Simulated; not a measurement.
C5H6BNSi: results and run times by method

C5H6BNSi (SMILES N#CB1C=CC([SiH3])=C1) has 14 atoms, and is taken here as neutral and with spin multiplicity 1. A run at the CCSD(T)/def2-SVP level (146 basis functions) took 46 s, on 2 threads of an Arm Neoverse V2. Every run below took under a minute.

Neighbour distances include: Si–C 1.88 Å, C–N 1.16 Å, C–C 1.35 to 1.53 Å, B–C 1.54 to 1.58 Å. Single points, run with an electronic-structure code. Hardware for each run: 2 threads of an Arm Neoverse V2.

Method   Basis                       Energy (hartree)  Correlation energy (hartree)  Wall time  Notes
MP2      def2-TZVPP (343 functions)  −562.12898        −1.16356                      18 s       12 frozen orbitals
CCSD(T)  def2-SVP (146 functions)    −561.62431        −1.06363                      46 s       12 frozen orbitals

No cost ratio is given, since the runs differ in settings.

Another geometry was used too. Neighbour distances include: Si–C 1.88 Å, C–N 1.15 Å, C–C 1.34 to 1.50 Å, B–C 1.51 to 1.57 Å. Single point, run with an electronic-structure code. Settings: def2-SVP (146 functions); no search from other starts. r²SCAN-D4 took 3.3 s on 2 threads of an Arm Neoverse V2. Result: energy −562.68203 hartree, HOMO–LUMO gap 1.71 eV.

The CCSD(T)/def2-SVP run was launched with:
    dft run input.yaml --threads 2 --pin off --max-ram 5220MiB --events-out events.jsonl --progress --plain --runs-dir runs

Times are wall-clock times, each measured once on a shared host, where other jobs can slow it. The program was a development build of December 2026, and later builds may differ in speed. Unless noted, its times include a search for a lower state from other starts. Results belong to these settings; their convergence is not shown here.
